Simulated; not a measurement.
# The cost of calculations on DyOCl

The system is a crystal of composition DyOCl. A run at the r²SCAN level (6 atoms, 7×7×4 k mesh) took 2.6 min, on 2 threads of an Intel Xeon Platinum 8488C (Sapphire Rapids). Every run below took under five minutes.

Cell: 6 atoms, space group P4/nmm, edges of 3.910, 3.910 and 6.724 Å, angles of 90°, 17.13 Å³ per atom. Single points with forces and stress, run with an electronic-structure code. Settings: a 7×7×4 k mesh.
- PBE (plane waves to 420 eV with PAW; no spin polarisation): 6.9 s on 2 threads of an Arm Neoverse V2; no gap, pressure −0.2 GPa, largest force 0.163 eV/Å
- PBEsol (plane waves to 420 eV with PAW; no spin polarisation): 3.3 s on 2 threads of an Intel Xeon 6975P-C (Granite Rapids); no gap, pressure −5.2 GPa, largest force 0.297 eV/Å
- r²SCAN (plane waves to 500 eV with PAW; spin-polarised; also bands on a path and band characters): 2.6 min on 2 threads of an Intel Xeon Platinum 8488C (Sapphire Rapids); gap 1.13 eV, pressure −1.2 GPa, net moment 10.00 μB

No ratio to PBE is drawn for r²SCAN, since the runs differ in hardware and settings.

The r²SCAN run was launched with `dft run input.yaml --threads 2 --pin off --max-ram 5632MiB --backend cpu --events-out ev --progress --plain --runs-dir out`.

Each time is the wall time of a single run on a host shared with other jobs, which makes it rough. The times of the program are those of a development build of December 2026. With spin, its times can include a search for a lower state. Gaps are read on the k mesh, which can miss the band edges. Some runs may not have reached the lowest state. Results belong to these settings; their convergence is not shown here.
